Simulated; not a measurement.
# How long does PBE0 take for CH3OSe?

CH3OSe (SMILES OC=[SeH+]) has 6 atoms, and is taken here with a charge of +1 and with spin multiplicity 3, which need not be its ground state. A run at the PBE0/def2-TZVPD level (161 basis functions) needed 3.6 s, on 1 thread of an AMD EPYC 9R45 (Zen 5). Every run below took under ten seconds.

Neighbour distances include: C–Se 1.80 Å, C–O 1.27 Å, Se–H 1.48 Å, O–H 0.98 Å. Single point, run with an electronic-structure code. Settings: def2-TZVPD (161 functions); unrestricted. PBE0 took 3.6 s on 1 thread of an AMD EPYC 9R45 (Zen 5). Result: energy −2515.89368 hartree.

Another geometry was used too. Neighbour distances include: C–Se 1.79 Å, C–O 1.29 Å, Se–H 1.46 Å, O–H 0.98 Å. Single point, run with an electronic-structure code. Settings: def2-SVP (75 functions); unrestricted; no search from other starts. r²SCAN-D4 took 1.1 s on 1 thread of an AMD EPYC 9R45 (Zen 5). Result: energy −2515.80785 hartree.

The PBE0/def2-TZVPD run was launched with `dft run input.yaml --threads 1 --pin off --max-ram 2610MiB --events-out events.jsonl --progress --plain --runs-dir runs`.

Each time is the wall time of a single run on a shared host, where other jobs can slow it. The times of the program are those of a development build of December 2026. Unless noted, its times include a search for a lower state from other starts. The results hold for the settings shown, and need not be converged.
